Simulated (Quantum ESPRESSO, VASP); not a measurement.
# How long does HSE06 take for HoS?

The system is a crystal of composition HoS. A run at the HSE06 level (2 atoms, 6×6×6 k mesh) finished in 3.1 h in VASP, with 1 MPI rank on an AMD EPYC (Zen 5).

Starting cell: 2 atoms, space group Fm-3m, edges of 3.864 Å, angles of 60°, 20.40 Å³ per atom. Relaxation of cell and atoms, computed with VASP 6.6.1. Further output: populations. Settings: plane waves to 800 eV with PAW (Ho, S); a 10×10×10 k mesh; spin-polarised. r²SCAN+U (U = 1 eV on Ho) took 15 min with 4 MPI ranks on an Intel Xeon Platinum 8375C (Ice Lake). Result: relaxed volume 20.94 Å³/atom, no gap, net moment 3.72 μB.

The time of r²SCAN+U includes a first relaxation with PBE, which took 7.1 min.

The cell is the same as at the start above. Single point with stress, run with Quantum ESPRESSO 7.5. Settings: plane waves to 748 eV with SSSP 1.3 efficiency PBE; an 8×8×8 k mesh; spin-polarised. Result: no gap, pressure 3.8 GPa, net moment 3.37 μB.

Another cell: 2 atoms, space group Fm-3m, edges of 3.939 Å, angles of 60°, 21.61 Å³ per atom. Single point with populations, run with VASP 6.6.1. Settings: plane waves to 520 eV with PAW (Ho, S); a 6×6×6 k mesh; spin-polarised. HSE06 took 3.1 h with 1 MPI rank on an AMD EPYC (Zen 5). Result: no gap, pressure −4.9 GPa, net moment 3.96 μB.

The time of HSE06 includes a first step with PBE, which took 33 s.

Each step of the HSE06 run was launched with `mpirun -np 1 vasp_std > vasp.out`.

Each time is the wall time of a single run on a shared host, where other jobs can slow it. Some runs may not have reached the lowest state. The results hold for the settings shown, and need not be converged.
